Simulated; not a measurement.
# The cost of calculations on Ga12N12

Ga12N12 has 24 atoms, and is taken here as neutral and with spin multiplicity 1. A run at the MP2/def2-SVP level (552 basis functions) needed 13 s, on one NVIDIA H100 GPU and 4 threads of an AMD EPYC 7R13 (Zen 3), building on an earlier run. Every run below took under a minute.

Neighbour distances: Ga–Ga 2.72 to 3.01 Å, Ga–N 1.83 to 2.09 Å. Single points, computed with an electronic-structure code. Settings: no search from other starts; started from an earlier run. Each run used one NVIDIA H100 GPU and 4 threads of an AMD EPYC 7R13 (Zen 3).

| Method | Basis | Energy (hartree) | Correlation energy (hartree) | HOMO–LUMO gap (eV) | Dipole (D) | Wall time | Notes |
| --- | --- | --- | --- | --- | --- | --- | --- |
| PBE-D4 | def2-TZVP (948 functions) | −23751.72680 | – | 0.46 | 2.57 | 12 s | density fitting; also forces |
| r²SCAN-D4 | def2-TZVP (948 functions) | −23755.40846 | – | 0.68 | – | 14 s | density fitting |
| PBE0-D4 | def2-TZVP (948 functions) | −23752.10603 | – | 2.08 | – | 13 s | density fitting |
| r²SCAN0-D4 | def2-TZVP (948 functions) | −23754.93471 | – | 2.27 | – | 13 s | density fitting |
| MP2 | def2-SVP (552 functions) | −23733.52574 | −4.65271 | – | – | 13 s | 120 frozen orbitals |

No ratio to PBE-D4/def2-TZVP is drawn for the higher levels, since the runs differ in settings.

The MP2/def2-SVP run was launched with `dft run in.yaml --threads 4 --pin off --events-out ev --progress --plain --max-ram 66560MiB --backend cuda --devices 0, --max-vram 37GiB`.

Each time is the wall time of a single run on a host shared with other jobs, which makes it rough. Other jobs may have used the GPU too. The times of the program are those of a development build of December 2026. Results belong to these settings; their convergence is not shown here.
